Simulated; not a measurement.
The cost of calculations on C2H4O4S

C2H4O4S (SMILES CS(=O)(=O)OC=O) has 11 atoms, and is taken here as neutral and with spin multiplicity 1. A run at the CCSD(T)/def2-SVP level (122 basis functions) finished in 28 s, on 2 threads of an Intel Xeon at 2.7 GHz.

Neighbour distances: S–O 1.45 to 1.72 Å, C–S 1.79 Å, C–O 1.20 to 1.36 Å, C–H 1.10 to 1.11 Å. Single points, computed with an electronic-structure code. Each one ran with 2 threads of an Intel Xeon at 2.7 GHz.

Method   Basis                       Energy (hartree)  Correlation energy (hartree)  Wall time  Notes
MP2      def2-TZVPP (284 functions)  −776.64198        −1.46128                      11 s       11 frozen orbitals
CCSD(T)  def2-SVP (122 functions)    −775.73652        −1.21712                      28 s       11 frozen orbitals

No cost ratio is given, since the runs differ in settings.

Another geometry was used too. Neighbour distances: S–O 1.42 to 1.69 Å, C–S 1.79 Å, C–O 1.19 to 1.32 Å, C–H 1.08 to 1.10 Å. Single point, computed with an electronic-structure code. Settings: def2-SVP (122 functions); no search from other starts. r²SCAN-D4 took 2.8 s on 2 threads of an Intel Xeon at 2.7 GHz. Result: energy −777.01121 hartree.

The CCSD(T)/def2-SVP run was launched with:
    dft run input.yaml --threads 2 --pin off --max-ram 4350MiB --events-out events.jsonl --progress --plain --runs-dir runs

Times are wall-clock times, each measured once on a shared host, where other jobs can slow it. The program was a development build of December 2026, and later builds may differ in speed. Unless noted, its times include a search for a lower state from other starts. Results belong to these settings; their convergence is not shown here.
